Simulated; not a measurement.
Sr5Al9: results and run times by method

The system is a crystal of composition Sr5Al9. A relaxation of cell and atoms at the r²SCAN level (14 atoms, 5×5×5 k mesh) needed 45 s, on 4 threads of an Intel Xeon Platinum 8488C (Sapphire Rapids). Every run below took under five minutes.

Starting cell: 14 atoms, space group R-3m, edges of 12.378 Å, angles of 27.5°, 25.47 Å³ per atom. Relaxations of cell and atoms, run with an electronic-structure code. Settings: no spin polarisation.

Method  Basis                         k mesh  Relaxed volume (Å³/atom)  Gap (eV)  Wall time  Hardware
PBE     PAW, 420 eV                   6×6×6   25.31                     none      2.0 min    1 thread, Intel Xeon Platinum 8488C (Sapphire Rapids)
r²SCAN  PAW (an earlier set), 500 eV  5×5×5   25.21                     none      45 s       4 threads, Intel Xeon Platinum 8488C (Sapphire Rapids)

No ratio is drawn from the two times, since the runs differ in hardware and settings.

The r²SCAN run was launched with:
    dft run input.yaml --threads 4 --pin off --max-ram 10240MiB --backend cpu --events-out ev --progress --plain --runs-dir out

Each time is the wall time of a single run on a shared host, where other jobs can slow it. The times of the program are those of a development build of December 2026. Results belong to these settings; their convergence is not shown here.
